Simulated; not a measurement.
How long does CCSD(T) take for C2H9NSi?

C2H9NSi has 13 atoms, and is taken here as neutral and with spin multiplicity 1. A run at the CCSD(T)/def2-TZVPP level (261 basis functions) needed 1.7 min, on 4 threads of an Arm Neoverse V2. Every run below took under five minutes.

Neighbour distances include: Si–N 1.87 Å, C–N 1.28 to 1.46 Å, Si–H 1.51 Å, C–H 1.08 to 1.09 Å. No bond of normal length joins C2H7NSi and H2, which come within 2.81 Å. Single points, computed with an electronic-structure code. Each one ran with 4 threads of an Arm Neoverse V2.

Method     Basis                       Energy (hartree)  Correlation energy (hartree)  HOMO–LUMO gap (eV)  Wall time  Notes
BLYP-D4    def2-TZVPP (261 functions)  −425.79327        –                             –                   1.6 s
PBE-D4     def2-TZVPP (261 functions)  −425.51332        –                             –                   1.6 s
B97M-V     def2-TZVPP (261 functions)  −425.75778        –                             –                   7.5 s
r²SCAN-D4  def2-TZVPP (261 functions)  −425.72774        –                             –                   3.2 s
HF         STO-3G (33 functions)       −419.22638        –                             –                   0.10 s
B3LYP-D4   def2-TZVPP (261 functions)  −425.88821        –                             –                   1.9 s
PBE0-D4    def2-TZVPP (261 functions)  −425.55123        –                             3.48                2.1 s
ωB97M-V    def2-TZVPP (261 functions)  −425.72940        –                             –                   6.5 s
B2PLYP     def2-TZVPP (261 functions)  −425.58922        –                             –                   4.7 s      8 frozen orbitals
MP2        def2-QZVPP (511 functions)  −425.07890        −0.75480                      –                   22 s       8 frozen orbitals
RPA@PBE    def2-TZVPP (261 functions)  −425.49449        −1.24311                      –                   5.5 s      8 frozen orbitals
CCSD(T)    def2-TZVPP (261 functions)  −425.10343        −0.79525                      –                   1.7 min    8 frozen orbitals

With matching settings and hardware, B2PLYP/def2-TZVPP took about 2.9 times as long as PBE-D4/def2-TZVPP, RPA@PBE/def2-TZVPP about 3.4 times and CCSD(T)/def2-TZVPP about 63 times. No ratio to PBE-D4/def2-TZVPP is drawn for MP2/def2-QZVPP, since the runs differ in settings.

The CCSD(T)/def2-TZVPP run was launched with:
    dft run in.yaml --threads 4 --pin off --events-out ev --progress --plain --max-ram 9574MiB

Each time is the wall time of a single run on a shared host, where other jobs can slow it. The program was a development build of December 2026, and later builds may differ in speed. Unless noted, its times include a search for a lower state from other starts. The results hold for the settings shown, and need not be converged.
